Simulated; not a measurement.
Timings for Li8: PBE, CCSD(T) and more

Li8 has 8 atoms, and is taken here as neutral and with spin multiplicity 1. A run at the CCSD(T)/def2-TZVPD level (136 basis functions) needed 23 s, on 4 threads of an Arm Neoverse N1, building on an earlier run. Every run below took under a minute.

Neighbour distances: Li–Li 2.45 to 3.05 Å. Single points, computed with an electronic-structure code. Settings: no search from other starts. Hardware for each run: 4 threads of an Arm Neoverse N1.

Method    Basis                       Energy (hartree)  Correlation energy (hartree)  HOMO–LUMO gap (eV)  Wall time  Notes
PBE       def2-TZVP (112 functions)   −59.96958         –                             1.28                1.5 s      started from an earlier run
revPBE    def2-TZVP (112 functions)   −60.15065         –                             1.28                1.4 s      started from an earlier run
B97M-V    def2-TZVP (112 functions)   −60.34816         –                             1.30                9.0 s      started from an earlier run
r²SCAN    def2-TZVP (112 functions)   −60.10085         –                             1.46                3.5 s      started from an earlier run
HF        6-31G (72 functions)        −59.54007         –                             4.90                0.30 s
BHLYP     def2-TZVP (112 functions)   −60.10519         –                             3.11                1.6 s      started from an earlier run
HSE06     def2-TZVP (112 functions)   −59.99296         –                             1.59                1.9 s      started from an earlier run
r²SCAN0   def2-TZVP (112 functions)   −60.09596         –                             2.32                3.8 s      started from an earlier run
PBE-QIDH  def2-TZVP (112 functions)   −60.01204         –                             –                   2.9 s      no frozen orbitals; started from an earlier run
MP2       def2-TZVP (112 functions)   −59.91422         −0.35881                      –                   0.96 s     no frozen orbitals; started from an earlier run
RPA@PBE   def2-TZVP (112 functions)   −60.28983         −0.75416                      –                   3.3 s      no frozen orbitals; started from an earlier run
CCSD(T)   def2-TZVPD (136 functions)  −59.98294         −0.42682                      –                   23 s       no frozen orbitals; started from an earlier run

No ratio to PBE/def2-TZVP is drawn for the higher levels, because of different settings or a start from an earlier run.

The CCSD(T)/def2-TZVPD run was launched with:
    dft run in.yaml --threads 4 --pin off --events-out ev --progress --plain --max-ram 3916MiB

Times are wall-clock times, each measured once on a host shared with other jobs, which makes it rough. The times of the program are those of a development build of December 2026. Results belong to these settings; their convergence is not shown here.
